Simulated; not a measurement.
# Timings for C2B: PBE, PBE0 and more

C2B has 3 atoms, and is taken here with a charge of +1 and with spin multiplicity 1. A run at the PBE0-D4/def2-TZVP level (93 basis functions) took 0.45 s, on 4 threads of an Arm Neoverse V1. Every run below took under ten seconds.

Neighbour distances: C–C 1.28 Å, B–C 1.37 Å. Single points, run with an electronic-structure code. Settings: def2-TZVP (93 functions). Each one ran with 4 threads of an Arm Neoverse V1.

| Method | Energy (hartree) | HOMO–LUMO gap (eV) | Wall time | Notes |
| --- | --- | --- | --- | --- |
| PBE-D4 | −100.28073 | 0.72 | 0.30 s | no search from other starts; started from an earlier run |
| r²SCAN-D4 | −100.33837 | 0.86 | 0.75 s | no search from other starts; started from an earlier run |
| PBE0-D4 | −100.25379 | 2.03 | 0.45 s |  |

No ratio to PBE-D4 is drawn for r²SCAN-D4 or PBE0-D4, because of different settings or a start from an earlier run.

The PBE0-D4 run was launched with `dft run in.yaml --threads 4 --pin off --events-out ev --progress --plain --max-ram 3916MiB`.

Each time is the wall time of a single run on a shared host, where other jobs can slow it. The program was a development build of December 2026, and later builds may differ in speed. Unless noted, its times include a search for a lower state from other starts. The results hold for the settings shown, and need not be converged.
